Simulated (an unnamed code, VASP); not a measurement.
# NiBi at 2 levels of theory: results, times and hardware

The system is a periodic cell of composition NiBi. A relaxation of cell and atoms at the r²SCAN level (2 atoms, 6×6×6 k mesh) needed 13 s in the unnamed code, on 1 thread of a virtual AMD Turin (Zen 5).

Starting cell: 2 atoms, edges of 3.067, 3.067 and 3.078 Å, angles of 90°, 14.48 Å³ per atom. Relaxation of cell and atoms, run with the unnamed code. Settings: plane waves to 500 eV with PAW; a 6×6×6 k mesh; no spin polarisation. r²SCAN took 13 s on 1 thread of a virtual AMD Turin (Zen 5). Result: relaxed volume 18.74 Å³/atom, no gap.

Starting cell: 2 atoms, space group Pm-3m, edges of 3.378 Å, angles of 90°, 19.27 Å³ per atom. Relaxation of cell and atoms, computed with VASP 6.6.1. Settings: plane waves to 600 eV with PAW (Bi_d, Ni); a 12×12×12 k mesh; no spin polarisation; PBE. Result: relaxed volume 19.40 Å³/atom, no gap.

The r²SCAN run was launched with `dft run input.yaml --threads 1 --pin off --max-ram 2560MiB --backend cpu --events-out ev --progress --plain --runs-dir out`.

Each time is the wall time of a single run on a shared host, where other jobs can slow it. The times of the unnamed code are those of a development build of December 2026. Results belong to these settings; their convergence is not shown here.
